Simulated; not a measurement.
# What PBE and r²SCAN cost for La3YO2

The system is a crystal of composition La3YO2. A run at the r²SCAN level (6 atoms, 6×6×6 k mesh) took 22 s, on 1 thread of an Intel Xeon Platinum 8488C (Sapphire Rapids). Every run below took under five minutes.

Cell: 6 atoms, space group P4/mmm, edges of 5.301, 5.301 and 4.867 Å, angles of 90°, 22.79 Å³ per atom. Single points with forces and stress, computed with an electronic-structure code. Settings: a 6×6×6 k mesh; no spin polarisation. Hardware for each run: 1 thread of an Intel Xeon Platinum 8488C (Sapphire Rapids).

| Method | Basis | Gap (eV) | Pressure (GPa) | Wall time | Notes |
| --- | --- | --- | --- | --- | --- |
| PBE | PAW, 420 eV | none | 0.0 | 71 s | also bands on a path, DOS, Bader charges, populations and fields on a grid |
| r²SCAN | PAW, 500 eV | none | −0.3 | 22 s |  |

No ratio is drawn from the two times, since the runs differ in settings.

The r²SCAN run was launched with `dft run input.yaml --threads 1 --pin off --max-ram 2560MiB --backend cpu --events-out ev --progress --plain --runs-dir out`.

Each time is the wall time of a single run on a host shared with other jobs, which makes it rough. The program was a development build of December 2026, and later builds may differ in speed. Results belong to these settings; their convergence is not shown here.
